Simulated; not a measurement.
# Timings for CrC64: PBEsol and HSE06

The system is a supercell of composition CrC64 with a charge of +4 per cell. A run at the HSE06 level (65 atoms, 1×1×1 shifted k mesh) needed 57 s, on 7 threads of an Arm Neoverse V2.

Starting cell: 65 atoms, edges of 7.108 Å, angles of 90°, 5.52 Å³ per atom. Relaxation of the atoms, run with an electronic-structure code. Further output: populations. Settings: plane waves to 420 eV with PAW; a 1×1×1 shifted k mesh; no spin polarisation; symmetry off. PBEsol took 70 s on 7 threads of an Arm Neoverse V2. Result: gap 0.72 eV.

Cell: 65 atoms, edges of 7.108 Å, angles of 90°, 5.52 Å³ per atom. Its atoms' positions may differ from those above. Single point with forces, populations and analysis of states, run with an electronic-structure code. Settings: plane waves to 420 eV with PAW; a 1×1×1 shifted k mesh; no spin polarisation; symmetry off. HSE06 took 57 s on 7 threads of an Arm Neoverse V2. Result: largest force 0.476 eV/Å.

At one k point in this cell, the results of HSE06 may be off.

The HSE06 run was launched with `dft run in.yaml --threads 7 --pin off --max-ram 13300MiB --runs-dir r --events-out ev --progress --plain`.

Each time is the wall time of a single run on a host shared with other jobs, which makes it rough. The program was a development build of December 2026, and later builds may differ in speed. Gaps lie between the cell's highest filled and lowest empty level on the k mesh. The 1×1×1 mesh is coarse, and a denser one would cost more. Results belong to these settings; their convergence is not shown here.
